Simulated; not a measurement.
# Li2CrFeAs2 at 2 levels of theory: results, times and hardware

The system is a crystal of composition Li2CrFeAs2. A relaxation of cell and atoms at the r²SCAN level (6 atoms, 6×6×4 k mesh) finished in 18 min, on 1 thread of an AMD EPYC (Zen 3).

Starting cell: 6 atoms, space group P-4m2, edges of 3.927, 3.927 and 6.131 Å, angles of 90°, 15.76 Å³ per atom. Relaxations of cell and atoms, run with an electronic-structure code.

| Method | Basis | k mesh | Relaxed volume (Å³/atom) | Gap (eV) | Wall time | Hardware | Notes |
| --- | --- | --- | --- | --- | --- | --- | --- |
| PBE | PAW, 420 eV | 10×10×6 | 15.33 | none | 2.6 min | 1 thread, Arm Neoverse V2 | no spin polarisation |
| r²SCAN | PAW, 500 eV | 6×6×4 | 17.04 | none | 18 min | 1 thread, AMD EPYC (Zen 3) | spin-polarised; also populations |

No ratio is drawn from the two times, since the runs differ in hardware and settings.

The r²SCAN run was launched with `dft run input.yaml --threads 1 --pin off --max-ram 2560MiB --backend cpu --events-out ev --progress --plain --runs-dir out`.

Each time is the wall time of a single run on a shared host, where other jobs can slow it. The program was a development build of December 2026, and later builds may differ in speed. With spin, its times can include a search for a lower state. Some runs may not have reached the lowest state. Results belong to these settings; their convergence is not shown here.
